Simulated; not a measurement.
LiNH2S2O: results and run times by method

LiNH2S2O has 7 atoms, and is taken here as neutral and with spin multiplicity 1. A run at the r²SCAN-D4/def2-SVP level (83 basis functions) took 1.9 s, on 2 threads of an Arm Neoverse V1.

Neighbour distances include: S–S 1.91 Å, S–O 2.00 Å, N–S 1.57 Å, Li–S 2.48 Å. Single points, run with an electronic-structure code. Hardware for each run: 2 threads of an Arm Neoverse V1.

Method     Basis                    Energy (hartree)  Wall time  Notes
r²SCAN-D4  def2-SVP (83 functions)  −934.61670        1.9 s      no search from other starts
HF         STO-3G (35 functions)    −922.31144        0.14 s

No cost ratio is given, since the runs differ in settings.

The r²SCAN-D4/def2-SVP run was launched with:
    dft run input.yaml --threads 2 --pin off --max-ram 4350MiB --events-out events.jsonl --progress --plain --runs-dir runs

Each time is the wall time of a single run on a host shared with other jobs, which makes it rough. The times of the program are those of a development build of December 2026. Unless noted, its times include a search for a lower state from other starts. Results belong to these settings; their convergence is not shown here.
